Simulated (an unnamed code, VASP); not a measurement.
# SnGeH6 at 2 levels of theory: results, times and hardware

The system is a crystal of composition SnGeH6. A relaxation of cell and atoms at the r²SCAN+rVV10 level (8 atoms, 6×6×6 k mesh) needed 9.7 min in VASP, with 1 MPI rank on an AMD EPYC (Zen 5).

Starting cell: 8 atoms, space group Fm-3m, edges of 5.278 Å, angles of 60°, 13.00 Å³ per atom. Relaxation of cell and atoms, computed with VASP 6.6.1. Settings: plane waves to 550 eV with PAW (Ge_d, H, Sn_d); a 6×6×6 k mesh; no spin polarisation. r²SCAN+rVV10 took 9.7 min with 1 MPI rank on an AMD EPYC (Zen 5). Result: relaxed volume 12.83 Å³/atom, no gap.

The time of r²SCAN+rVV10 includes a first relaxation with PBE, which took 1.9 min.

Starting cell: 8 atoms, space group P1, edges of 5.181, 5.224 and 5.250 Å, angles of 120.5°, 120.2° and 89.2°, 12.50 Å³ per atom. Relaxation of cell and atoms, computed with the unnamed code. Settings: plane waves to 420 eV with PAW; a 6×6×6 k mesh; no spin polarisation; PBEsol. Result: relaxed volume 13.01 Å³/atom, no gap.

Each step of the r²SCAN+rVV10 run was launched with `mpirun -np 1 vasp_std > vasp.out`.

Each time is the wall time of a single run on a shared host, where other jobs can slow it. The unnamed code was a development build of December 2026. The results hold for the settings shown, and need not be converged.
